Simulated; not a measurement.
# Timings for CH4Cl2Sn: PBE, CCSD(T) and more

CH4Cl2Sn has 8 atoms, and is taken here as neutral and with spin multiplicity 1. A run at the CCSD(T)/def2-TZVPP level (221 basis functions) took 90 s, on 4 threads of an Intel Xeon at 2.7 GHz. Every run below took under five minutes.

Neighbour distances: Sn–Cl 2.46 to 2.97 Å, Sn–C 2.18 Å, Cl–H 1.32 Å, C–H 1.09 Å. The geometry need not be a minimum. Single points, run with an electronic-structure code. Settings: core potential. Hardware for each run: 4 threads of an Intel Xeon at 2.7 GHz.

| Method | Basis | Energy (hartree) | Correlation energy (hartree) | HOMO–LUMO gap (eV) | Wall time | Notes |
| --- | --- | --- | --- | --- | --- | --- |
| LDA | def2-TZVPP (221 functions) | −1171.61707 | – | – | 1.6 s |  |
| PBE-D4 | def2-TZVPP (221 functions) | −1174.89190 | – | – | 2.0 s |  |
| B97M-V | def2-TZVPP (221 functions) | −1175.08057 | – | – | 8.5 s |  |
| r²SCAN-D4 | def2-TZVPP (221 functions) | −1175.31552 | – | – | 3.8 s |  |
| B3LYP-D4 | def2-TZVPP (221 functions) | −1175.44280 | – | – | 3.1 s |  |
| PBE0-D4 | def2-TZVPP (221 functions) | −1174.97749 | – | 4.49 | 4.4 s |  |
| ωB97M-V | def2-TZVPP (221 functions) | −1175.19621 | – | – | 8.5 s |  |
| PBE-QIDH | def2-TZVPP (221 functions) | −1174.59962 | – | – | 6.0 s | 15 frozen orbitals |
| MP2 | def2-QZVPP (399 functions) | −1173.82945 | −1.15916 | – | 19 s | 15 frozen orbitals |
| RPA@PBE | def2-TZVPP (221 functions) | −1173.98759 | −1.40135 | – | 5.5 s | 15 frozen orbitals |
| CCSD(T) | def2-TZVPP (221 functions) | −1173.60779 | −0.96729 | – | 90 s | 15 frozen orbitals |

On like hardware and at like settings, PBE-QIDH/def2-TZVPP took about 3.0 times as long as PBE-D4/def2-TZVPP, RPA@PBE/def2-TZVPP about 2.7 times and CCSD(T)/def2-TZVPP about 45 times. No ratio to PBE-D4/def2-TZVPP is drawn for MP2/def2-QZVPP, since the runs differ in settings.

The CCSD(T)/def2-TZVPP run was launched with `dft run in.yaml --threads 4 --pin off --events-out ev --progress --plain --max-ram 9574MiB`.

Each time is the wall time of a single run on a shared host, where other jobs can slow it. The times of the program are those of a development build of December 2026. Unless noted, its times include a search for a lower state from other starts. Results belong to these settings; their convergence is not shown here.
